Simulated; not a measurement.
# What PBE and HSE06 cost for Al48N48H

The system is a supercell of composition Al48N48H with a charge of −1 per cell. A run at the HSE06 level (97 atoms, 1×1×1 shifted k mesh) finished in 12 s, on one NVIDIA H100 GPU and 4 threads of an AMD EPYC 7R13 (Zen 3), building on an earlier run.

Cell: 97 atoms, edges of 10.842, 10.842 and 10.035 Å, angles of 90°, 90° and 120°, 10.53 Å³ per atom. Single points with forces, run with an electronic-structure code. Settings: no spin polarisation. Each one ran with one NVIDIA H100 GPU and 4 threads of an AMD EPYC 7R13 (Zen 3).

| Method | Basis | k mesh | Gap (eV) | Largest force (eV/Å) | Wall time | Notes |
| --- | --- | --- | --- | --- | --- | --- |
| PBE | PAW (an earlier set), 420 eV | 2×2×2 shifted | 3.54 | 0.016 | 6.0 s | started from an earlier run; also populations and analysis of states |
| r²SCAN | PAW (an earlier set), 500 eV | 1×1×1 shifted | 4.55 | 0.137 | 3.5 s |  |
| HSE06 | PAW (an earlier set), 420 eV | 1×1×1 shifted | 5.25 | 0.060 | 12 s | started from an earlier run; also populations and analysis of states |

No ratio to PBE is drawn for r²SCAN or HSE06, since the runs differ in settings.

Each time is the wall time of a single run on a host shared with other jobs, which makes it rough. Other jobs may have used the GPU too. The times of the program are those of a development build of December 2026. Gaps lie between the cell's highest filled and lowest empty level on the k mesh. Results belong to these settings; their convergence is not shown here.
